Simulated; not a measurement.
# What r²SCAN and CCSD(T) cost for AlPH3F2

AlPH3F2 (SMILES [F][AlH-]([F])[PH2]) has 7 atoms, and is taken here with a charge of −1 and with spin multiplicity 1. A run at the CCSD(T)/def2-SVPD level (118 basis functions) finished in 8.1 s, on 2 threads of an Intel Xeon Platinum 8259CL (Cascade Lake).

Neighbour distances: Al–P 2.42 Å, Al–F 1.73 Å, P–H 1.43 Å, Al–H 1.62 Å. Single points, computed with an electronic-structure code. Each one ran with 2 threads of an Intel Xeon Platinum 8259CL (Cascade Lake).

| Method | Basis | Energy (hartree) | Correlation energy (hartree) | HOMO–LUMO gap (eV) | Wall time | Notes |
| --- | --- | --- | --- | --- | --- | --- |
| PBE0 | def2-TZVPD (193 functions) | −785.18333 | – | 5.95 | 5.1 s | also forces |
| MP2 | def2-TZVPPD (227 functions) | −784.38341 | −0.77177 | – | 5.1 s | 12 frozen orbitals |
| CCSD(T) | def2-SVPD (118 functions) | −783.83745 | −0.66407 | – | 8.1 s | 12 frozen orbitals |

No ratio to PBE0/def2-TZVPD is drawn for MP2/def2-TZVPPD or CCSD(T)/def2-SVPD, since the runs differ in settings.

Another geometry was used too. Neighbour distances: Al–P 2.42 Å, Al–F 1.69 Å, P–H 1.38 Å, Al–H 1.56 Å. Single point, computed with an electronic-structure code. Settings: def2-SVPD (118 functions); no search from other starts. r²SCAN-D4 took 1.9 s on 2 threads of an Intel Xeon Platinum 8259CL (Cascade Lake). Result: energy −785.04835 hartree, HOMO–LUMO gap 5.20 eV.

The CCSD(T)/def2-SVPD run was launched with `dft run input.yaml --threads 2 --pin off --max-ram 4350MiB --events-out events.jsonl --progress --plain --runs-dir runs`.

Each time is the wall time of a single run on a shared host, where other jobs can slow it. The times of the program are those of a development build of December 2026. Unless noted, its times include a search for a lower state from other starts. Results belong to these settings; their convergence is not shown here.
